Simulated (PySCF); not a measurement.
# C3H4NSe: results and run times by method

C3H4NSe (SMILES CC([Se-])C#N) has 9 atoms, and is taken here with a charge of −1 and with spin multiplicity 1. An NMR calculation at the PBE0/pcSseg-1 level (129 basis functions) needed 9.6 s in PySCF, on 1 thread of an Arm Neoverse V2.

Neighbour distances: C–Se 1.99 Å, C–N 1.15 Å, C–C 1.43 to 1.52 Å, C–H 1.09 to 1.10 Å. NMR calculations with field gradients, computed with PySCF 2.14.0 (with in-house routines). Settings: density fitting.

| Method | Basis | Mean C shielding (ppm) | Mean H shielding (ppm) | HOMO–LUMO gap (eV) | Wall time | Hardware | Notes |
| --- | --- | --- | --- | --- | --- | --- | --- |
| KT3 | pcSseg-1 (129 functions) | 126.9 | 29.66 | 3.13 | 12 s | 1 thread, Intel Xeon 6975P-C (Granite Rapids) | also a triplet excitation |
| BHandHLYP | pcseg-1 (103 functions) | 136.9 | 30.27 | 6.85 | 6.1 s | 1 thread, Intel Xeon 6975P-C (Granite Rapids) |  |
| PBE0 | pcSseg-1 (129 functions) | 126.9 | 29.81 | 5.11 | 9.6 s | 1 thread, Arm Neoverse V2 |  |

No ratio to KT3/pcSseg-1 is drawn for BHandHLYP/pcseg-1 or PBE0/pcSseg-1, since the runs differ in hardware or settings.

Times are wall-clock times, each measured once on a host shared with other jobs, which makes it rough. The results hold for the settings shown, and need not be converged.
